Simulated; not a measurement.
# C3H8OSi: results and run times by method

C3H8OSi has 13 atoms, and is taken here with a charge of +1 and with spin multiplicity 2. A run at the CAM-B3LYP-D3(BJ)-ATM/def2-SVP level (114 basis functions) needed 5.0 s, on 4 threads of an Arm Neoverse V2. Every run below took under ten seconds.

Neighbour distances include: Si–C 1.86 to 1.89 Å, C–O 1.42 Å, C–C 1.33 Å, Si–H 1.49 Å. Single points, run with an electronic-structure code. Each run used 4 threads of an Arm Neoverse V2.

| Method | Basis | Energy (hartree) | Wall time | Notes |
| --- | --- | --- | --- | --- |
| PBE-D3(BJ)-ATM | x2c-TZVPPall (278 functions) | −483.88503 | 8.0 s | unrestricted |
| CAM-B3LYP-D3(BJ)-ATM | def2-SVP (114 functions) | −483.12753 | 5.0 s | restricted open-shell; density fitting; also forces |

No ratio is drawn from the two times, since the runs differ in settings.

The CAM-B3LYP-D3(BJ)-ATM/def2-SVP run was launched with `dft run in.yaml --threads 4 --pin off --events-out ev --progress --plain --max-ram 10444MiB`.

Times are wall-clock times, each measured once on a host shared with other jobs, which makes it rough. The program was a development build of December 2026, and later builds may differ in speed. Unless noted, its times include a search for a lower state from other starts. Results belong to these settings; their convergence is not shown here.
